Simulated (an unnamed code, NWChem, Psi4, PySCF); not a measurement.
The cost of calculations on PbO

PbO (SMILES [O][Pb]) has 2 atoms, and is taken here as neutral and with spin multiplicity 1. A run at the CCSD(T)/def2-TZVP level (81 basis functions) took 3.3 s in the unnamed code, on 1 thread of an AMD EPYC 9R45 (Zen 5).

Neighbour distances: Pb–O 1.92 Å. Single points, run with the unnamed code. Settings: core potential.

Method          Basis                      Energy (hartree)  Correlation energy (hartree)  HOMO–LUMO gap (eV)  Wall time  Hardware                         Notes
PBE             def2-TZVP (81 functions)   −268.07990        –                             3.22                1.4 s      1 thread, AMD EPYC 9R45 (Zen 5)
revPBE          def2-TZVP (81 functions)   −268.18282        –                             3.24                1.4 s      1 thread, AMD EPYC 9R45 (Zen 5)
r²SCAN          def2-TZVP (81 functions)   −268.16786        –                             3.60                2.1 s      1 thread, AMD EPYC 9R45 (Zen 5)
HF              def2-TZVP (81 functions)   −266.68062        –                             10.21               1.6 s      1 thread, AMD EPYC 9R45 (Zen 5)
B3LYP           def2-TZVP (81 functions)   −268.18238        –                             4.64                1.5 s      1 thread, AMD EPYC 9R45 (Zen 5)
HSE06           def2-TZVP (81 functions)   −268.02325        –                             4.33                1.6 s      1 thread, AMD EPYC 9R45 (Zen 5)
ωB97M-V         def2-TZVP (81 functions)   −268.01357        –                             8.97                8.1 s      1 thread, AMD EPYC 9R45 (Zen 5)
PBE-QIDH        def2-TZVP (81 functions)   −267.79403        –                             –                   2.2 s      1 thread, AMD EPYC 9R45 (Zen 5)  5 frozen orbitals
MP2             def2-TZVP (81 functions)   −267.34577        −0.66514                      –                   1.2 s      1 thread, AMD EPYC 9R45 (Zen 5)  5 frozen orbitals
RPA@PBE         def2-TZVP (81 functions)   −267.51104        −0.87090                      –                   2.2 s      1 thread, AMD EPYC 9R45 (Zen 5)  5 frozen orbitals
SC-NEVPT2(6,7)  def2-mTZVP (60 functions)  −267.01408        –                             –                   7.5 s      1 thread, Arm Neoverse V2
CCSD(T)         def2-TZVP (81 functions)   −267.32387        −0.64324                      –                   3.3 s      1 thread, AMD EPYC 9R45 (Zen 5)  5 frozen orbitals

At the same numerical settings on the same kind of machine, r²SCAN/def2-TZVP took about 1.4 times as long as PBE/def2-TZVP, ωB97M-V/def2-TZVP about 5.7 times and RPA@PBE/def2-TZVP about 1.5 times. No ratio to PBE/def2-TZVP is drawn for some of the others, because of different hardware or settings or searches for a lower state. MP2/def2-TZVP gives 103 % of the correlation energy of CCSD(T)/def2-TZVP.

The geometry is the same as above. Single points, run with Psi4 1.11. Settings: def2-TZVP (81 functions); core potential.

Method  Energy (hartree)  Correlation energy (hartree)  HOMO–LUMO gap (eV)  Dipole (D)  Hardware                                                Notes
PBE     −268.07990        –                             3.22                4.24        1 thread, Intel Xeon at 2.5 GHz (Skylake/Cascade Lake)  also forces
r²SCAN  −268.16780        –                             3.60                4.46        1 thread, Intel Xeon at 2.5 GHz (Skylake/Cascade Lake)  also forces
HF      −266.68062        –                             10.21               5.94        1 thread, Intel Xeon at 2.5 GHz (Skylake/Cascade Lake)  also forces
PBE0    −268.02701        –                             5.09                4.77        1 thread, Intel Xeon at 2.5 GHz (Skylake/Cascade Lake)  also forces
B2PLYP  −267.85345        –                             –                   –           1 thread, AMD EPYC 9R45 (Zen 5)                         5 frozen orbitals; density fitting for correlation
MP2     −267.34577        −0.66514                      –                   –           1 thread, Intel Xeon at 2.5 GHz (Skylake/Cascade Lake)  5 frozen orbitals
MP3     −267.26549        −0.58487                      –                   –           1 thread, AMD EPYC 9R45 (Zen 5)                         5 frozen orbitals
CCSD    −267.29417        −0.61355                      –                   –           1 thread, Intel Xeon at 2.5 GHz (Skylake/Cascade Lake)  5 frozen orbitals

MP2 gives 108 % of the correlation energy of CCSD.

The geometry is the same as above. Single points, computed with PySCF 2.14.0. Settings: def2-TZVP (81 functions); core potential.

Method   Energy (hartree)  Correlation energy (hartree)  HOMO–LUMO gap (eV)  Dipole (D)  Hardware                                                Notes
PBE      −268.07990        –                             3.22                4.24        1 thread, Arm Neoverse V1
r²SCAN   −268.16784        –                             3.60                4.46        1 thread, Arm Neoverse V1
HF       −266.68062        –                             10.21               5.94        1 thread, Intel Xeon at 2.5 GHz (Skylake/Cascade Lake)  also forces
PBE0     −268.02701        –                             5.09                4.77        1 thread, Arm Neoverse V1
B2PLYP   −267.85345        –                             –                   –           1 thread, Arm Neoverse V1                               5 frozen orbitals
MP2      −267.34577        −0.66514                      –                   –           1 thread, Intel Xeon at 2.5 GHz (Skylake/Cascade Lake)  5 frozen orbitals; also forces
CCSD(T)  −267.32387        −0.64324                      –                   –           1 thread, Arm Neoverse V1                               5 frozen orbitals

MP2 gives 103 % of the correlation energy of CCSD(T).

The geometry is the same as above. Single points, run with NWChem 7.3.0. Settings: def2-TZVP (81 functions); core potential.

Method   Energy (hartree)  Correlation energy (hartree)  HOMO–LUMO gap (eV)  Dipole (D)  Hardware                                               Notes
PBE      −268.07990        –                             3.22                4.24        1 thread, Intel Xeon Platinum 8488C (Sapphire Rapids)  also forces
r²SCAN   −268.16786        –                             3.60                4.46        1 thread, Intel Xeon Platinum 8488C (Sapphire Rapids)  also forces
HF       −266.68062        –                             –                   5.94        1 thread, Intel Xeon Platinum 8488C (Sapphire Rapids)  also forces
B3LYP    −268.18238        –                             4.64                4.69        1 thread, Intel Xeon Platinum 8488C (Sapphire Rapids)  also forces
B2PLYP   −267.85345        –                             –                   –           1 thread, Intel Xeon Platinum 8581C (Emerald Rapids)   5 frozen orbitals
MP2      −267.34577        −0.66514                      –                   –           1 thread, Intel Xeon Platinum 8488C (Sapphire Rapids)  5 frozen orbitals; also forces
MP3      −267.26549        −0.58487                      –                   –           1 thread, Intel Xeon Platinum 8581C (Emerald Rapids)   5 frozen orbitals
CCSD(T)  −267.32387        −0.64324                      –                   –           1 thread, Intel Xeon Platinum 8488C (Sapphire Rapids)  5 frozen orbitals

MP2 gives 103 % of the correlation energy of CCSD(T).

The CCSD(T)/def2-TZVP (unnamed code) run was launched with:
    dft run job.yaml --threads 1 --pin off --max-ram 3480MiB --events-out events.jsonl --progress --plain --runs-dir runs

Each time is the wall time of a single run on a host shared with other jobs, which makes it rough. The times of the unnamed code are those of a development build of December 2026. Unless noted, its times include a search for a lower state from other starts. Results belong to these settings; their convergence is not shown here.
